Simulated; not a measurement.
# How long does CCSD(T) take for GaH2SO?

GaH2SO has 5 atoms, and is taken here with a charge of −1 and with spin multiplicity 1. A run at the CCSD(T)/def2-TZVPPD level (179 basis functions) took 14 s, on 2 threads of an Intel Xeon 6975P-C (Granite Rapids). Every run below took under a minute.

Neighbour distances: Ga–S 2.32 Å, Ga–O 1.70 Å, Ga–H 1.59 Å, S–H 1.34 Å. Single points, run with an electronic-structure code. Settings: def2-TZVPPD (179 functions). Each run used 2 threads of an Intel Xeon 6975P-C (Granite Rapids).

| Method | Energy (hartree) | Correlation energy (hartree) | HOMO–LUMO gap (eV) | Wall time | Notes |
| --- | --- | --- | --- | --- | --- |
| PBE-D4 | −2399.06952 | – | – | 1.2 s |  |
| r²SCAN-D4 | −2399.53063 | – | – | 2.2 s |  |
| B3LYP-D4 | −2399.68088 | – | – | 2.1 s |  |
| PBE0-D4 | −2399.12817 | – | 4.66 | 1.9 s |  |
| ωB97M-V | −2399.44925 | – | – | 4.7 s |  |
| CCSD(T) | −2397.62023 | −0.72347 | – | 14 s | 15 frozen orbitals |

On like hardware and at like settings, r²SCAN-D4 took about 1.9 times as long as PBE-D4, ωB97M-V about 3.9 times and CCSD(T) about 12 times.

The CCSD(T) run was launched with `dft run in.yaml --threads 2 --pin off --events-out ev --progress --plain --max-ram 4352MiB`.

Each time is the wall time of a single run on a shared host, where other jobs can slow it. The times of the program are those of a development build of December 2026. Unless noted, its times include a search for a lower state from other starts. The results hold for the settings shown, and need not be converged.
